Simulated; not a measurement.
# How long does PBE0 take for CH4OSSi?

CH4OSSi (SMILES CO[Si]S) has 8 atoms, and is taken here as neutral and with spin multiplicity 1. A geometry optimisation at the PBE0-D4/def2-TZVP level (160 basis functions) took 95 s, on 1 thread of an Arm Neoverse V2.

Neighbour distances at the start include: Si–S 2.21 Å, Si–O 1.68 Å, C–O 1.41 Å, S–H 1.36 Å. Geometry optimisations, computed with an electronic-structure code. Settings: def2-TZVP (160 functions).
- HF: 55 s on 1 thread of an Arm Neoverse V1; energy −801.62519 hartree, dipole 2.76 D
- PBE0-D4: 95 s on 1 thread of an Arm Neoverse V2; energy −803.13503 hartree, dipole 2.43 D

No ratio is drawn from the two times, since the runs differ in hardware.

The PBE0-D4 run was launched with `dft run input.yaml --threads 1 --pin off --max-ram 2560MiB --backend cpu --events-out ev --progress --plain --runs-dir out`.

Each time is the wall time of a single run on a shared host, where other jobs can slow it. The program was a development build of December 2026, and later builds may differ in speed. Unless noted, its times include a search for a lower state from other starts. Results belong to these settings; their convergence is not shown here.
